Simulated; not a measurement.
# C4H4OS at 7 levels of theory: results, times and hardware

C4H4OS has 10 atoms, and is taken here with a charge of +1 and with spin multiplicity 2. A run at the PBE0-D4/def2-SVP level (108 basis functions) took 3.2 s, on 4 threads of an Arm Neoverse V1. Every run below took under a minute.

Neighbour distances: C–S 1.77 to 2.05 Å, C–O 1.16 Å, C–C 1.33 to 1.49 Å, C–H 1.08 to 1.10 Å. Single points, computed with an electronic-structure code. Settings: unrestricted. Each one ran with 4 threads of an Arm Neoverse V1.

| Method | Basis | Energy (hartree) | Wall time | Notes |
| --- | --- | --- | --- | --- |
| LDA | def2-TZVPP | −624.67863 | 4.4 s |  |
| PBE-D4 | def2-TZVPP | −627.57518 | 7.4 s |  |
| r²SCAN-D4 | def2-TZVPP | −627.85842 | 18 s |  |
| B3LYP-D4 | def2-TZVPP | −628.03657 | 9.8 s |  |
| PBE0-D4 | def2-SVP (108 functions) | −627.21073 | 3.2 s |  |
| ωB97M-V | def2-TZVPP | −627.89699 | 51 s |  |
| B2PLYP | def2-TZVPP | −627.69338 | 18 s | 10 frozen orbitals |

No ratio to PBE-D4/def2-TZVPP is drawn for the higher levels, because of different settings or searches for a lower state.

The PBE0-D4/def2-SVP run was launched with `dft run input.yaml --threads 4 --pin off --max-ram 10240MiB --backend cpu --events-out ev --progress --plain --runs-dir out`.

Each time is the wall time of a single run on a host shared with other jobs, which makes it rough. The program was a development build of December 2026, and later builds may differ in speed. Unless noted, its times include a search for a lower state from other starts. Results belong to these settings; their convergence is not shown here.
